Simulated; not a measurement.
# Timings for C3H5NSi: r²SCAN, CCSD(T) and more

C3H5NSi (SMILES C=C([SiH3])C#N) has 10 atoms, and is taken here as neutral and with spin multiplicity 1. A run at the CCSD(T)/def2-SVP level (99 basis functions) took 7.2 s, on 2 threads of an Arm Neoverse V2.

Neighbour distances include: Si–C 1.89 Å, C–N 1.16 Å, C–C 1.35 to 1.43 Å, Si–H 1.49 Å. Single points, run with an electronic-structure code. Hardware for each run: 2 threads of an Arm Neoverse V2.
- PBE0 (def2-TZVPD, 236 functions; also forces): 8.4 s; energy −461.26236 hartree, HOMO–LUMO gap 6.45 eV, dipole 4.04 D
- MP2 (def2-TZVPP, 236 functions; 9 frozen orbitals): 6.0 s; energy −460.71767 hartree, correlation energy −0.77897 hartree
- CCSD(T) (def2-SVP, 99 functions; 9 frozen orbitals): 7.2 s; energy −460.35320 hartree, correlation energy −0.71164 hartree

No ratio to PBE0/def2-TZVPD is drawn for MP2/def2-TZVPP or CCSD(T)/def2-SVP, since the runs differ in settings.

Another geometry was used too. Neighbour distances include: Si–C 1.90 Å, C–N 1.15 Å, C–C 1.33 to 1.41 Å, Si–H 1.46 Å. Single point, computed with an electronic-structure code. Settings: def2-SVP (99 functions); no search from other starts. r²SCAN-D4 took 1.9 s on 2 threads of an Arm Neoverse V2. Result: energy −461.16874 hartree, HOMO–LUMO gap 4.91 eV.

The CCSD(T)/def2-SVP run was launched with `dft run input.yaml --threads 2 --pin off --max-ram 5220MiB --events-out events.jsonl --progress --plain --runs-dir runs`.

Each time is the wall time of a single run on a shared host, where other jobs can slow it. The program was a development build of December 2026, and later builds may differ in speed. Unless noted, its times include a search for a lower state from other starts. Results belong to these settings; their convergence is not shown here.
